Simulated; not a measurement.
# What LDA and B3LYP cost for C2H8B

C2H8B has 11 atoms, and is taken here as neutral and with spin multiplicity 2. A geometry optimisation at the B3LYP-D4/def2-SVP level (82 basis functions) took 20 s, on 2 threads of an Arm Neoverse V2. Every run below took under a minute.

Neighbour distances at the start: B–C 1.57 Å, C–H 1.10 to 1.11 Å, B–H 1.20 Å. No bond of normal length joins C2H7B and H, which come within 1.86 Å. Geometry optimisation, run with an electronic-structure code. Settings: def2-SVP (82 functions); unrestricted. B3LYP-D4 took 20 s on 2 threads of an Arm Neoverse V2. Result: energy −105.71199 hartree, dipole 0.51 D.

Neighbour distances at the start: B–C 1.55 Å, C–H 1.10 to 1.11 Å, B–H 1.21 Å. No bond of normal length joins C2H7B and H, which come within 1.86 Å. Geometry optimisation, computed with an electronic-structure code. Settings: 6-31G* (61 functions); unrestricted. LDA took 14 s on 1 thread of an Arm Neoverse V2. Result: energy −104.66250 hartree, dipole 1.53 D.

The B3LYP-D4/def2-SVP run was launched with `dft run input.yaml --threads 2 --pin off --max-ram 3072MiB --backend cpu --events-out ev --progress --plain --runs-dir out`.

Times are wall-clock times, each measured once on a host shared with other jobs, which makes it rough. The times of the program are those of a development build of December 2026. Unless noted, its times include a search for a lower state from other starts. The results hold for the settings shown, and need not be converged.
